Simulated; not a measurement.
# Timings for C5H12Si: HF and r²SCAN

C5H12Si (SMILES C=CCC(C)[SiH3]) has 18 atoms, and is taken here as neutral and with spin multiplicity 1. A run at the r²SCAN-D4/def2-SVP level (148 basis functions) needed 1.9 s, on 4 threads of an Arm Neoverse V1. Every run below took under ten seconds.

Neighbour distances: Si–C 1.91 Å, C–C 1.32 to 1.53 Å, Si–H 1.46 to 1.47 Å, C–H 1.08 to 1.10 Å. Single points, computed with an electronic-structure code. Each one ran with 4 threads of an Arm Neoverse V1.

| Method | Basis | Energy (hartree) | Wall time | Notes |
| --- | --- | --- | --- | --- |
| r²SCAN-D4 | def2-SVP (148 functions) | −486.82459 | 1.9 s | no search from other starts |
| HF | STO-3G (46 functions) | −479.59365 | 0.19 s |  |

No ratio is drawn from the two times, since the runs differ in settings.

The r²SCAN-D4/def2-SVP run was launched with `dft run input.yaml --threads 4 --pin off --max-ram 7830MiB --events-out events.jsonl --progress --plain --runs-dir runs`.

Times are wall-clock times, each measured once on a host shared with other jobs, which makes it rough. The program was a development build of December 2026, and later builds may differ in speed. Unless noted, its times include a search for a lower state from other starts. Results belong to these settings; their convergence is not shown here.
